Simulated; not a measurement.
# GaHSBr at 11 levels of theory: results, times and hardware

GaHSBr (SMILES [SH][Ga][Br]) has 4 atoms, and is taken here as neutral and with spin multiplicity 2. A run at the CCSD(T)/def2-TZVPP level (152 basis functions) finished in 1.7 min, on 4 threads of an Arm Neoverse V1.

Neighbour distances: Ga–Br 2.32 Å, Ga–S 2.23 Å, S–H 1.35 Å. Single points, run with an electronic-structure code. Settings: unrestricted. Each run used 4 threads of an Arm Neoverse V1.

| Method | Basis | Energy (hartree) | Correlation energy (hartree) | Dipole (D) | Wall time | Notes |
| --- | --- | --- | --- | --- | --- | --- |
| LDA | def2-TZVPP (152 functions) | −4889.92289 | – | – | 1.2 s |  |
| BLYP-D4 | def2-TZVPP (152 functions) | −4897.98808 | – | – | 2.4 s |  |
| B97M-V | def2-TZVPP (152 functions) | −4896.94630 | – | – | 9.0 s |  |
| r²SCAN-D4 | def2-TZVPP (152 functions) | −4897.83423 | – | 0.88 | 5.5 s | also forces |
| CAM-B3LYP-D4 | def2-TZVPP (152 functions) | −4898.13796 | – | – | 4.3 s |  |
| HSE06-D4 | def2-TZVPP (152 functions) | −4897.19554 | – | – | 3.8 s |  |
| PBE0-D4 | def2-TZVPP (152 functions) | −4897.19864 | – | – | 3.8 s |  |
| PBE-QIDH | def2-TZVPP (152 functions) | −4896.45994 | – | – | 3.9 s | 23 frozen orbitals |
| MP2 | def2-QZVPP (278 functions) | −4895.20097 | −1.22505 | – | 13 s | 23 frozen orbitals |
| RPA@PBE | def2-TZVPP (152 functions) | −4894.82644 | −1.01237 | – | 3.2 s | 23 frozen orbitals |
| CCSD(T) | def2-TZVPP (152 functions) | −4894.56768 | −0.69200 | – | 1.7 min | 23 frozen orbitals |

No ratio to LDA/def2-TZVPP is drawn for the higher levels, because of different settings or searches for a lower state.

The CCSD(T)/def2-TZVPP run was launched with `dft run in.yaml --threads 4 --pin off --events-out ev --progress --plain --max-ram 10444MiB`.

Times are wall-clock times, each measured once on a host shared with other jobs, which makes it rough. The program was a development build of December 2026, and later builds may differ in speed. Unless noted, its times include a search for a lower state from other starts. The results hold for the settings shown, and need not be converged.
